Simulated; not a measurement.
# Cs9Pb8Br24: results and run times by method

The system is a supercell of composition Cs9Pb8Br24 with a charge of +1 per cell. A run at the HSE06 level (41 atoms, 1×1×1 shifted k mesh) took 74 s, on one NVIDIA H100 GPU and 2 threads of an AMD EPYC 7R13 (Zen 3). Every run below took under five minutes.

Cell: 41 atoms, edges of 11.763 Å, angles of 90°, 39.70 Å³ per atom. Single points with forces, populations and analysis of states, computed with an electronic-structure code. Settings: a 1×1×1 shifted k mesh; no spin polarisation; symmetry off. Each run used one NVIDIA H100 GPU and 2 threads of an AMD EPYC 7R13 (Zen 3).

| Method | Basis | Gap (eV) | Largest force (eV/Å) | Wall time | Notes |
| --- | --- | --- | --- | --- | --- |
| r²SCAN | PAW, 500 eV | 3.47 | 0.076 | 23 s |  |
| HSE06 | PAW, 420 eV | 3.89 | 0.050 | 74 s | also fields on a grid |

No ratio is drawn from the two times, since the runs differ in settings.

The HSE06 run was launched with `dft run in.yaml --threads 2 --pin off --max-ram 30400MiB --runs-dir r --events-out ev --progress --plain --backend cuda --devices 0, --max-vram 18GiB`.

Times are wall-clock times, each measured once on a shared host, where other jobs can slow it. Other jobs may have used the GPU too. The program was a development build of December 2026, and later builds may differ in speed. Gaps lie between the cell's highest filled and lowest empty level on the k mesh. Results belong to these settings; their convergence is not shown here.
